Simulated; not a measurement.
# What HF and r²SCAN cost for Si2NH2Cl2

Si2NH2Cl2 (SMILES N[Si](Cl)=[Si]Cl) has 7 atoms, and is taken here as neutral and with spin multiplicity 2. A run at the r²SCAN-D4/def2-SVP level (96 basis functions) finished in 4.8 s, on 2 threads of an Arm Neoverse V2. Every run below took under ten seconds.

Neighbour distances: Si–Cl 2.06 to 2.11 Å, Si–Si 2.23 Å, Si–N 1.72 Å, N–H 1.00 Å. Single points, computed with an electronic-structure code. Settings: unrestricted. Each one ran with 2 threads of an Arm Neoverse V2.
- r²SCAN-D4 (def2-SVP, 96 functions; no search from other starts): 4.8 s; energy −1554.74814 hartree
- HF (STO-3G, 43 functions): 0.58 s; energy −1535.31202 hartree

No cost ratio is given, since the runs differ in settings.

The r²SCAN-D4/def2-SVP run was launched with `dft run input.yaml --threads 2 --pin off --max-ram 4350MiB --events-out events.jsonl --progress --plain --runs-dir runs`.

Times are wall-clock times, each measured once on a shared host, where other jobs can slow it. The times of the program are those of a development build of December 2026. Unless noted, its times include a search for a lower state from other starts. Results belong to these settings; their convergence is not shown here.
